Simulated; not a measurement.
# C6H11B at 2 levels of theory: results, times and hardware

C6H11B (SMILES BC(=C)CCC=C) has 18 atoms, and is taken here as neutral and with spin multiplicity 1. A run at the r²SCAN-D4/def2-SVP level (153 basis functions) needed 2.5 s, on 4 threads of an Arm Neoverse V1. Every run below took under ten seconds.

Neighbour distances: C–C 1.33 to 1.54 Å, B–C 1.59 Å, C–H 1.08 to 1.09 Å, B–H 1.18 Å. Single points, computed with an electronic-structure code. Hardware for each run: 4 threads of an Arm Neoverse V1.

| Method | Basis | Energy (hartree) | Wall time | Notes |
| --- | --- | --- | --- | --- |
| r²SCAN-D4 | def2-SVP (153 functions) | −259.68595 | 2.5 s | no search from other starts |
| HF | STO-3G (46 functions) | −255.12318 | 0.22 s |  |

No cost ratio is given, since the runs differ in settings.

The r²SCAN-D4/def2-SVP run was launched with `dft run input.yaml --threads 4 --pin off --max-ram 7830MiB --events-out events.jsonl --progress --plain --runs-dir runs`.

Times are wall-clock times, each measured once on a shared host, where other jobs can slow it. The program was a development build of December 2026, and later builds may differ in speed. Unless noted, its times include a search for a lower state from other starts. Results belong to these settings; their convergence is not shown here.
